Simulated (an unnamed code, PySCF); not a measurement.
The cost of calculations on CH2CuN

CH2CuN has 5 atoms, and is taken here as neutral and with spin multiplicity 1.

Neighbour distances: Cu–N 1.83 Å, C–N 1.26 Å, C–H 1.11 Å. Single points, computed with PySCF 2.14.0 (with in-house routines). Settings: density fitting. Each run used 1 thread of an Arm Neoverse V1.

Method        Basis                         Energy (hartree)  HOMO–LUMO gap (eV)  Dipole (D)  Wall time
LDA           ma-def2-TZVP (131 functions)  −1731.01934       1.51                1.73        7.7 s
BP86-D3(BJ)   ma-def2-TZVP (131 functions)  −1734.84596       1.56                1.74        8.3 s
M06-L         ma-def2-TZVP (131 functions)  −1734.50521       2.00                2.39        13 s
HF            ma-def2-TZVP (131 functions)  −1732.38926       7.75                5.08        1.1 s
LC-ωPBE       ma-def2-TZVP (131 functions)  −1734.28343       7.46                3.75        7.9 s
PBE0-D3(BJ)   ma-def2-TZVP (131 functions)  −1734.21160       3.26                2.79        3.0 s
PBE0-D3(BJ)   def2-QZVP (258 functions)     −1734.26029       3.29                2.80        9.4 s
ωB97X-D3(BJ)  ma-def2-TZVP (131 functions)  −1734.56106       7.11                3.55        3.7 s

With matching settings and hardware, PBE0-D3(BJ)/ma-def2-TZVP took about 0.39 times as long as LDA/ma-def2-TZVP. A ratio under one can come from fewer iterations or a quieter host. No ratio to LDA/ma-def2-TZVP is drawn for M06-L/ma-def2-TZVP or PBE0-D3(BJ)/def2-QZVP, since the runs differ in settings.

Another geometry was used too. Neighbour distances: Cu–N 1.83 Å, C–N 1.25 Å, C–H 1.10 Å. Single point, computed with the unnamed code. Settings: def2-TZVPP (154 functions), CCSD(T) (7 frozen orbitals). Result: energy −1733.55612 hartree, correlation energy −1.16533 hartree.

The CCSD(T)/def2-TZVPP run was launched with:
    dft run input.yaml --threads 2 --pin off --max-ram 4350MiB --events-out events.jsonl --progress --plain --runs-dir runs

Each time is the wall time of a single run on a shared host, where other jobs can slow it. The unnamed code was a development build of December 2026. The results hold for the settings shown, and need not be converged.
